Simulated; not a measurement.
Pb2O2: results and run times by method

Pb2O2 has 4 atoms, and is taken here with a charge of −1 and with spin multiplicity 4, which need not be its ground state. A run at the CCSD(T)/def2-SVPD level (110 basis functions) needed 76 s, on 4 threads of an Arm Neoverse V1, building on an earlier run. Every run below took under five minutes.

Neighbour distances: Pb–Pb 3.58 Å, Pb–O 2.25 Å. Single points, computed with an electronic-structure code. Settings: unrestricted; no search from other starts; core potential; started from an earlier run. Hardware for each run: 4 threads of an Arm Neoverse V1.

Method      Basis                       Energy (hartree)  Correlation energy (hartree)  Wall time  Notes
PBE-D4      def2-TZVPD (192 functions)  −536.21305        –                             3.6 s
r²SCAN-D4   def2-TZVPD (192 functions)  −536.40393        –                             10 s
PBE0-D4     def2-TZVPD (192 functions)  −536.11980        –                             7.0 s
r²SCANh-D4  def2-TZVPD (192 functions)  −536.33875        –                             12 s
PBE-QIDH    def2-TZVPD (192 functions)  −535.63727        –                             15 s       10 frozen orbitals
MP2         def2-TZVPD (192 functions)  −534.70012        −1.24287                      9.5 s      10 frozen orbitals
CCSD(T)     def2-SVPD (110 functions)   −533.89374        −0.62569                      76 s       10 frozen orbitals

No ratio to PBE-D4/def2-TZVPD is drawn for the higher levels, because of different settings or a start from an earlier run. The highest filled level lies above zero in at least one run, where the extra charge is then held only by the finite basis.

The CCSD(T)/def2-SVPD run was launched with:
    dft run in.yaml --threads 4 --pin off --events-out ev --progress --plain --max-ram 4787MiB

Times are wall-clock times, each measured once on a host shared with other jobs, which makes it rough. The program was a development build of December 2026, and later builds may differ in speed. The results hold for the settings shown, and need not be converged.
